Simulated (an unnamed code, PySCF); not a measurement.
# C4H8F3N at 4 levels of theory: results, times and hardware

C4H8F3N (SMILES CCC(N)C(F)(F)F) has 16 atoms, and is taken here as neutral and with spin multiplicity 1. A run at the CCSD(T)/def2-SVP level (152 basis functions) finished in 4.9 min in the unnamed code, on 2 threads of an AMD EPYC (Zen 3).

Neighbour distances include: C–F 1.35 to 1.36 Å, C–N 1.46 Å, C–C 1.53 to 1.54 Å, N–H 1.03 Å. Single points, computed with the unnamed code. Hardware for each run: 2 threads of an AMD EPYC (Zen 3).
- MP2 (def2-TZVPP, 360 functions; 8 frozen orbitals): 58 s; energy −510.76686 hartree, correlation energy −1.64145 hartree
- CCSD(T) (def2-SVP, 152 functions; 8 frozen orbitals): 4.9 min; energy −509.89359 hartree, correlation energy −1.37636 hartree

No ratio is drawn from the two times, since the runs differ in settings.

Another geometry was used too. Neighbour distances include: C–F 1.34 to 1.35 Å, C–N 1.45 Å, C–C 1.52 to 1.54 Å, N–H 1.01 Å. NMR calculation with field gradients, computed with PySCF 2.14.0 (with in-house routines). Settings: pcSseg-1 (176 functions); density fitting; PBE0. Result: mean C shielding 126.6 ppm, mean H shielding 30.18 ppm, HOMO–LUMO gap 9.04 eV.

Another geometry was used too. Neighbour distances include: C–F 1.34 to 1.35 Å, C–N 1.44 Å, C–C 1.52 to 1.54 Å, N–H 1.01 Å. Single point, run with the unnamed code. Settings: def2-SVP (152 functions); no search from other starts. r²SCAN-D4 took 2.2 s on 4 threads of an Arm Neoverse V1. Result: energy −510.90613 hartree.

The CCSD(T)/def2-SVP run was launched with `dft run input.yaml --threads 2 --pin off --max-ram 5220MiB --events-out events.jsonl --progress --plain --runs-dir runs`.

Each time is the wall time of a single run on a host shared with other jobs, which makes it rough. The unnamed code was a development build of December 2026, and later builds may differ in speed. Unless noted, its times include a search for a lower state from other starts. The results hold for the settings shown, and need not be converged.
